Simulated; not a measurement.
# Timings for CH8SSi: PBE, CCSD(T) and more

CH8SSi (SMILES C[SiH3].S) has 11 atoms, and is taken here as neutral and with spin multiplicity 1. A run at the CCSD(T)/def2-TZVPPD level (272 basis functions) finished in 47 s, on 4 threads of an Intel Xeon Platinum 8581C (Emerald Rapids).

Neighbour distances: Si–C 1.87 Å, S–H 1.34 Å, Si–H 1.49 Å, C–H 1.09 Å. No bond of normal length joins H2S and CH6Si, which come within 2.89 Å. Single points, computed with an electronic-structure code. Hardware for each run: 4 threads of an Intel Xeon Platinum 8581C (Emerald Rapids).

| Method | Basis | Energy (hartree) | Correlation energy (hartree) | Wall time | Notes |
| --- | --- | --- | --- | --- | --- |
| BLYP-D4 | def2-TZVPPD (272 functions) | −730.60547 | – | 1.4 s |  |
| PBE-D4 | def2-TZVPPD (272 functions) | −730.24465 | – | 1.4 s |  |
| B97M-V | def2-TZVPPD (272 functions) | −730.46215 | – | 4.3 s |  |
| r²SCAN-D4 | def2-TZVPPD (272 functions) | −730.55143 | – | 2.1 s |  |
| HF | STO-3G (31 functions) | −720.81573 | – | 0.10 s |  |
| B3LYP-D4 | def2-TZVPPD (272 functions) | −730.69896 | – | 1.9 s |  |
| HSE06-D4 | def2-TZVPPD (272 functions) | −730.30291 | – | 1.9 s |  |
| ωB97M-V | def2-TZVPPD (272 functions) | −730.54424 | – | 4.5 s |  |
| B2PLYP | def2-TZVPPD (272 functions) | −730.34141 | – | 3.5 s | 11 frozen orbitals |
| MP2 | def2-QZVPPD (482 functions) | −729.60094 | −0.54991 | 13 s | 11 frozen orbitals |
| CCSD(T) | def2-TZVPPD (272 functions) | −729.62686 | −0.59796 | 47 s | 11 frozen orbitals |

On like hardware and at like settings, ωB97M-V/def2-TZVPPD took about 3.3 times as long as PBE-D4/def2-TZVPPD, B2PLYP/def2-TZVPPD about 2.6 times and CCSD(T)/def2-TZVPPD about 34 times. No ratio to PBE-D4/def2-TZVPPD is drawn for MP2/def2-QZVPPD, since the runs differ in settings.

The CCSD(T)/def2-TZVPPD run was launched with `dft run in.yaml --threads 4 --pin off --events-out ev --progress --plain --max-ram 9574MiB`.

Each time is the wall time of a single run on a shared host, where other jobs can slow it. The times of the program are those of a development build of December 2026. Unless noted, its times include a search for a lower state from other starts. The results hold for the settings shown, and need not be converged.
